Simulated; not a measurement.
Na8Cl8: results and run times by method

Na8Cl8 has 16 atoms, and is taken here as neutral and with spin multiplicity 3, which need not be its ground state. A run at the PBE0-D4/def2-SVP level (264 basis functions) finished in 2.0 min, on 4 threads of an Arm Neoverse V2. Every run below took under ten minutes.

Neighbour distances: Na–Cl 2.52 to 2.73 Å, Na–Na 3.42 to 3.64 Å. Single points, computed with an electronic-structure code. Settings: unrestricted; no search from other starts. Each one ran with 4 threads of an Arm Neoverse V2.

Method             Basis                     Energy (hartree)  Dipole (D)  Wall time  Notes
PBE-D4             def2-SVP (264 functions)  −4976.74903       –           78 s       started from an earlier run
r²SCAN-D3(BJ)-ATM  6-31G (208 functions)     −4980.04314       0.11        6.3 min    also forces
PBE0-D4            def2-SVP (264 functions)  −4977.16017       –           2.0 min

No ratio to PBE-D4/def2-SVP is drawn for r²SCAN-D3(BJ)-ATM/6-31G or PBE0-D4/def2-SVP, since the runs differ in settings.

The PBE0-D4/def2-SVP run was launched with:
    dft run in.yaml --threads 4 --pin off --events-out ev --progress --plain --max-ram 6963MiB

Times are wall-clock times, each measured once on a shared host, where other jobs can slow it. The times of the program are those of a development build of December 2026. The results hold for the settings shown, and need not be converged.
